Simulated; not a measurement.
# The cost of calculations on Li6Se4

Li6Se4 has 10 atoms, and is taken here with a charge of −1 and with spin multiplicity 2. A run at the RPA@PBE/def2-SVPD level (236 basis functions) needed 24 s, on 4 threads of an Intel Xeon 6975P-C (Granite Rapids), building on an earlier run. Every run below took under a minute.

Neighbour distances: Li–Se 2.38 to 2.44 Å, Li–Li 3.16 to 3.18 Å. Single points, computed with an electronic-structure code. Settings: unrestricted. Each run used 4 threads of an Intel Xeon 6975P-C (Granite Rapids).

| Method | Basis | Energy (hartree) | Correlation energy (hartree) | Wall time | Notes |
| --- | --- | --- | --- | --- | --- |
| PBE-D4 | def2-SVP (182 functions) | −9649.12626 | – | 30 s | started from an earlier run |
| r²SCAN-D4 | def2-SVP (182 functions) | −9650.66160 | – | 12 s | no search from other starts; started from an earlier run |
| HF | STO-3G (102 functions) | −9538.99774 | – | 2.5 s | no search from other starts |
| HSE06 | def2-mTZVP (192 functions) | −9650.63937 | – | 12 s | no search from other starts; also forces |
| PBE0-D4 | def2-SVP (182 functions) | −9649.45700 | – | 8.0 s | no search from other starts; started from an earlier run |
| MP2 | def2-SVPD (236 functions) | −9644.44446 | −1.02982 | 23 s | 36 frozen orbitals; no search from other starts; started from an earlier run |
| RPA@PBE | def2-SVPD (236 functions) | −9644.88687 | −1.54835 | 24 s | 36 frozen orbitals; no search from other starts; started from an earlier run |

No ratio to PBE-D4/def2-SVP is drawn for the higher levels, since the runs differ in settings.

The RPA@PBE/def2-SVPD run was launched with `dft run in.yaml --threads 4 --pin off --events-out ev --progress --plain --max-ram 4787MiB`.

Each time is the wall time of a single run on a shared host, where other jobs can slow it. The times of the program are those of a development build of December 2026. Unless noted, its times include a search for a lower state from other starts. Results belong to these settings; their convergence is not shown here.
